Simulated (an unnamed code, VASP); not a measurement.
The cost of calculations on LaOs2Si2

The system is a crystal of composition LaOs2Si2. A relaxation of the atoms at the r²SCAN level (5 atoms, 7×7×7 k mesh) needed 67 s in the unnamed code, on 2 threads of an Intel Xeon Platinum 8488C (Sapphire Rapids), building on an earlier run.

Starting cell: 5 atoms, space group I4/mmm, edges of 4.240, 4.240 and 5.899 Å, angles of 68.9°, 68.9° and 90°, 18.27 Å³ per atom. Relaxation of the atoms, run with the unnamed code. Further output: DOS, Bader charges, populations and fields on a grid. Settings: plane waves to 500 eV with PAW; a 7×7×7 k mesh; no spin polarisation; started from an earlier run. r²SCAN took 67 s on 2 threads of an Intel Xeon Platinum 8488C (Sapphire Rapids). Result: no gap.

Starting cell: 5 atoms, space group I4/mmm, edges of 5.783 Å, angles of 137.5°, 137.5° and 61.7°, 17.46 Å³ per atom. Relaxation of cell and atoms, run with VASP 6.6.1. Settings: plane waves to 600 eV with PAW (La, Os, Si); a 10×10×10 k mesh; no spin polarisation; PBEsol. Result: relaxed volume 17.51 Å³/atom, no gap.

The r²SCAN run was launched with:
    dft run input.yaml --threads 2 --pin off --max-ram 3584MiB --backend cpu --events-out ev --progress --plain --runs-dir out

Each time is the wall time of a single run on a shared host, where other jobs can slow it. The unnamed code was a development build of December 2026, and later builds may differ in speed. The results hold for the settings shown, and need not be converged.
